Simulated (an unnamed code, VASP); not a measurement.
# RbPO3 at 2 levels of theory: results, times and hardware

The system is a crystal of composition RbPO3. A relaxation of cell and atoms at the r²SCAN+rVV10 level (10 atoms, 4×4×6 k mesh) finished in 87 s in the unnamed code, on 4 threads of an Arm Neoverse V2.

Starting cell: 10 atoms, space group Cmcm, edges of 7.207, 7.207 and 4.828 Å, angles of 90°, 90° and 131°, 18.91 Å³ per atom. Relaxation of cell and atoms, run with the unnamed code. Further output: fields on a grid. Settings: plane waves to 500 eV with PAW; a 4×4×6 k mesh; no spin polarisation. r²SCAN+rVV10 took 87 s on 4 threads of an Arm Neoverse V2. Result: relaxed volume 17.92 Å³/atom, gap 5.25 eV.

The cell is the same as at the start above. Single point with forces, stress and fields on a grid, run with VASP 6.6.1. Settings: plane waves to 600 eV with PAW (O, P, Rb_sv); a 4×4×4 k mesh; no spin polarisation; PBEsol. Result: gap 4.63 eV, pressure −0.2 GPa, largest force 0.126 eV/Å.

The r²SCAN+rVV10 run was launched with `dft run input.yaml --threads 4 --pin off --max-ram 4608MiB --backend cpu --events-out ev --progress --plain --runs-dir out`.

Times are wall-clock times, each measured once on a host shared with other jobs, which makes it rough. The unnamed code was a development build of December 2026, and later builds may differ in speed. Gaps are read on the k mesh, which can miss the band edges. Results belong to these settings; their convergence is not shown here.
